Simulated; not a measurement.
# How long does r²SCAN take for CH4AlSi?

CH4AlSi (SMILES C[SiH+][Al]) has 7 atoms, and is taken here with a charge of +1 and with spin multiplicity 1. A run at the r²SCAN-D4/def2-SVP level (70 basis functions) took 0.66 s, on 2 threads of an Intel Xeon Platinum 8488C (Sapphire Rapids). Every run below took under ten seconds.

Neighbour distances: Al–Si 2.48 Å, Si–C 1.93 Å, Si–H 1.49 Å, C–H 1.09 to 1.10 Å. Single points, run with an electronic-structure code. Hardware for each run: 2 threads of an Intel Xeon Platinum 8488C (Sapphire Rapids).
- r²SCAN-D4 (def2-SVP, 70 functions; no search from other starts): 0.66 s; energy −571.80577 hartree, HOMO–LUMO gap 1.22 eV
- HF (STO-3G, 27 functions): 0.10 s; energy −564.15861 hartree

No cost ratio is given, since the runs differ in settings.

The r²SCAN-D4/def2-SVP run was launched with `dft run input.yaml --threads 2 --pin off --max-ram 4350MiB --events-out events.jsonl --progress --plain --runs-dir runs`.

Times are wall-clock times, each measured once on a shared host, where other jobs can slow it. The times of the program are those of a development build of December 2026. Unless noted, its times include a search for a lower state from other starts. Results belong to these settings; their convergence is not shown here.
